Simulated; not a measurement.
# What LDA and CCSD(T) cost for CH6GeSSi

CH6GeSSi (SMILES [SH][GeH]1[CH2][SiH2]1) has 10 atoms, and is taken here as neutral and with spin multiplicity 1. A run at the CCSD(T)/def2-TZVPP level (247 basis functions) needed 2.2 min, on 4 threads of an Arm Neoverse V2.

Neighbour distances include: Ge–S 2.22 Å, Ge–Si 2.30 Å, Ge–C 2.00 Å, Si–C 1.88 Å. Single points, run with an electronic-structure code. Each run used 4 threads of an Arm Neoverse V2.

| Method | Basis | Energy (hartree) | Correlation energy (hartree) | HOMO–LUMO gap (eV) | Dipole (D) | Wall time | Notes |
| --- | --- | --- | --- | --- | --- | --- | --- |
| LDA | def2-TZVPP (247 functions) | −2800.34128 | – | 3.88 | – | 1.4 s |  |
| revPBE-D4 | def2-TZVPP (247 functions) | −2806.14893 | – | 4.01 | – | 2.2 s |  |
| B97M-V | def2-TZVPP (247 functions) | −2805.86908 | – | 4.43 | – | 10 s |  |
| r²SCAN-D4 | def2-TZVPP (247 functions) | −2806.34449 | – | 4.41 | 1.26 | 5.5 s | also forces |
| HSE06-D4 | def2-TZVPP (247 functions) | −2805.84798 | – | 5.05 | – | 3.8 s |  |
| PBE0-D4 | def2-TZVPP (247 functions) | −2805.86457 | – | 5.81 | – | 3.6 s |  |
| r²SCAN0-D4 | def2-TZVPP (247 functions) | −2806.31400 | – | 6.06 | – | 6.5 s |  |
| PBE-QIDH | def2-TZVPP (247 functions) | −2805.35138 | – | – | – | 6.0 s | 20 frozen orbitals |
| MP2 | def2-QZVPP (466 functions) | −2804.30232 | −1.02846 | – | – | 24 s | 20 frozen orbitals |
| RPA@PBE | def2-TZVPP (247 functions) | −2804.37554 | −1.23196 | – | – | 4.9 s | 20 frozen orbitals |
| CCSD(T) | def2-TZVPP (247 functions) | −2804.02003 | −0.80966 | – | – | 2.2 min | 20 frozen orbitals |

On like hardware and at like settings, PBE-QIDH/def2-TZVPP took about 4.5 times as long as LDA/def2-TZVPP, RPA@PBE/def2-TZVPP about 3.6 times and CCSD(T)/def2-TZVPP about 99 times. No ratio to LDA/def2-TZVPP is drawn for r²SCAN-D4/def2-TZVPP or MP2/def2-QZVPP, since the runs differ in settings.

The CCSD(T)/def2-TZVPP run was launched with `dft run in.yaml --threads 4 --pin off --events-out ev --progress --plain --max-ram 10444MiB`.

Times are wall-clock times, each measured once on a shared host, where other jobs can slow it. The program was a development build of December 2026, and later builds may differ in speed. Unless noted, its times include a search for a lower state from other starts. Results belong to these settings; their convergence is not shown here.
